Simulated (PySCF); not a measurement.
# How long does B3LYP take for CmH3O3?

CmH3O3 has 7 atoms, and is taken here as neutral and with spin multiplicity 8, which need not be its ground state. A run at the B3LYP level (144 basis functions) took 9.8 s in PySCF, on 4 threads of an Arm Neoverse V2, building on an earlier run.

Neighbour distances: Cm–O 2.09 Å, O–H 0.96 Å. Single points with forces, run with PySCF 2.14.0. Settings: Cm Stuttgart RSC 1997 with ECP60, O def2-SVP, H def2-SVP (144 functions); unrestricted; density fitting; started from an earlier run. Hardware for each run: 4 threads of an Arm Neoverse V2.
- B3LYP: 9.8 s; energy −866.59471 hartree, dipole 1.68 D
- TPSSh: 15 s; energy −866.31524 hartree, dipole 1.64 D

No cost ratio is given, because of a start from an earlier run.

The B3LYP run was launched with `OMP_NUM_THREADS=4 python run.py`.

Each time is the wall time of a single run on a host shared with other jobs, which makes it rough. Results belong to these settings; their convergence is not shown here.
